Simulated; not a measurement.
# TiNCl: results and run times by method

TiNCl has 3 atoms, and is taken here with a charge of +1 and with spin multiplicity 6, which need not be its ground state. A run at the RPA@PBE/def2-SVP level (63 basis functions) took 33 s, on 1 thread of an AMD EPYC 7R13 (Zen 3). Every run below took under five minutes.

Neighbour distances: Ti–Cl 2.23 Å, Ti–N 2.01 Å. Single points, computed with an electronic-structure code. Settings: def2-SVP (63 functions); unrestricted. Each one ran with 1 thread of an AMD EPYC 7R13 (Zen 3).

| Method | Energy (hartree) | Correlation energy (hartree) | Wall time | Notes |
| --- | --- | --- | --- | --- |
| PBE | −1363.19211 | – | 26 s |  |
| r²SCAN | −1363.59646 | – | 67 s |  |
| HF | −1361.80737 | – | 18 s |  |
| B3LYP | −1363.70026 | – | 26 s |  |
| PBE0 | −1363.26074 | – | 20 s |  |
| ωB97M-V | −1363.58075 | – | 54 s |  |
| B2PLYP | −1363.22739 | – | 21 s | 15 frozen orbitals |
| RPA@PBE | −1362.22288 | −0.51895 | 33 s | 15 frozen orbitals |

No ratio to PBE is drawn for the higher levels, because of searches for a lower state.

The RPA@PBE run was launched with `dft run in.yaml --threads 1 --pin off --events-out ev --progress --plain --max-ram 4096MiB --backend cpu`.

Times are wall-clock times, each measured once on a host shared with other jobs, which makes it rough. The program was a development build of December 2026, and later builds may differ in speed. Unless noted, its times include a search for a lower state from other starts. The results hold for the settings shown, and need not be converged.
